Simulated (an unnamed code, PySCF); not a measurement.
# Timings for C3H12GeN2: r²SCAN and more

C3H12GeN2 (SMILES C[NH][GeH]([CH3])[NH]C) has 18 atoms, and is taken here as neutral and with spin multiplicity 1.

Neighbour distances include: Ge–N 1.82 to 1.84 Å, Ge–C 1.97 Å, C–N 1.45 Å, Ge–H 1.52 Å. Single points, computed with the unnamed code. Each one ran with 4 threads of an Arm Neoverse V1.
- r²SCAN-D4 (def2-SVP, 162 functions; no search from other starts): 2.2 s; energy −2307.47800 hartree
- HF (STO-3G, 55 functions): 0.26 s; energy −2278.48965 hartree

No cost ratio is given, since the runs differ in settings.

Another geometry was used too. Neighbour distances include: Ge–N 1.82 Å, Ge–C 1.99 Å, C–N 1.45 Å, Ge–H 1.53 Å. NMR calculation with field gradients, run with PySCF 2.14.0 (with in-house routines). Settings: pcSseg-1 (186 functions); density fitting; PBE0. Result: mean C shielding 166.2 ppm, mean H shielding 29.89 ppm, HOMO–LUMO gap 7.55 eV.

The r²SCAN-D4/def2-SVP run was launched with `dft run input.yaml --threads 4 --pin off --max-ram 7830MiB --events-out events.jsonl --progress --plain --runs-dir runs`.

Each time is the wall time of a single run on a shared host, where other jobs can slow it. The unnamed code was a development build of December 2026, and later builds may differ in speed. Unless noted, its times include a search for a lower state from other starts. The results hold for the settings shown, and need not be converged.
